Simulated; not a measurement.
How long does CCSDT(Q) take for CHGaP?

CHGaP has 4 atoms, and is taken here with a charge of +1 and with spin multiplicity 3, which need not be its ground state. A run at the CCSDT(Q)/cc-pVTZ level (121 basis functions) needed 51 s, on one NVIDIA H100 GPU and 2 threads of an AMD EPYC 7R13 (Zen 3). Every run below took under a minute.

Neighbour distances: Ga–P 2.36 Å, Ga–C 1.99 Å, C–P 1.78 Å, C–H 1.09 Å. Single points, run with an electronic-structure code.

Method    Basis                    Energy (hartree)  Correlation energy (hartree)  Wall time  Hardware                                             Notes
LDA       cc-pVTZ (121 functions)  −2299.93460       –                             2.9 s      1 × NVIDIA H100 + 2 threads, AMD EPYC 7R13 (Zen 3)   unrestricted
PBE       cc-pVTZ (121 functions)  −2304.09064       –                             4.9 s      1 × NVIDIA H100 + 2 threads, AMD EPYC 7R13 (Zen 3)   unrestricted
r²SCAN    cc-pVTZ (121 functions)  −2304.52526       –                             4.3 s      1 × NVIDIA H100 + 2 threads, AMD EPYC 7R13 (Zen 3)   unrestricted
HF        cc-pVTZ (121 functions)  −2302.15671       –                             19 s       1 thread, AMD EPYC 7R13 (Zen 3)                      unrestricted
B3LYP     cc-pVTZ (121 functions)  −2304.65129       –                             3.7 s      1 × NVIDIA H100 + 2 threads, AMD EPYC 7R13 (Zen 3)   unrestricted
PBE0      cc-pVTZ (121 functions)  −2304.15492       –                             5.5 s      1 × NVIDIA H100 + 2 threads, AMD EPYC 7R13 (Zen 3)   unrestricted
ωB97M-V   cc-pVTZ (121 functions)  −2304.44516       –                             4.3 s      1 × NVIDIA H100 + 2 threads, AMD EPYC 7R13 (Zen 3)   unrestricted
B2PLYP    cc-pVTZ (121 functions)  −2304.01899       –                             7.5 s      1 × NVIDIA H100 + 2 threads, AMD EPYC 7R13 (Zen 3)   20 frozen orbitals; unrestricted
MP2       STO-3G (33 functions)    −2275.76149       −0.16652                      5.5 s      1 thread, Intel Xeon Platinum 8259CL (Cascade Lake)  no frozen orbitals; restricted open-shell; also forces
RPA@PBE   cc-pVTZ (121 functions)  −2302.66712       −0.56195                      4.0 s      1 × NVIDIA H100 + 2 threads, AMD EPYC 7R13 (Zen 3)   20 frozen orbitals; unrestricted
CCSD(T)   cc-pVTZ (121 functions)  −2302.51080       −0.35453                      11 s       1 × NVIDIA H100 + 2 threads, AMD EPYC 7R13 (Zen 3)   20 frozen orbitals; unrestricted
CCSDT(Q)  cc-pVTZ (121 functions)  −2302.51583       −0.35955                      51 s       1 × NVIDIA H100 + 2 threads, AMD EPYC 7R13 (Zen 3)   20 frozen orbitals; unrestricted

No ratio to PBE/cc-pVTZ is drawn for the higher levels, because of different hardware or settings or searches for a lower state. ⟨S²⟩ of the unrestricted determinant reaches 2.56, against 2.00 for a pure spin state. CCSDT(Q)/cc-pVTZ lies 5.03 millihartree below CCSD(T)/cc-pVTZ. The T1 diagnostic reaches 0.086, so coupled cluster is less dependable here than usual.

The CCSDT(Q)/cc-pVTZ run was launched with:
    dft run in.yaml --threads 2 --pin off --events-out ev --progress --plain --max-ram 24576MiB --backend cuda --devices 0, --max-vram 18GiB

Each time is the wall time of a single run on a host shared with other jobs, which makes it rough. Other jobs may have used the GPU too. The program was a development build of December 2026, and later builds may differ in speed. Unless noted, its times include a search for a lower state from other starts. The results hold for the settings shown, and need not be converged.
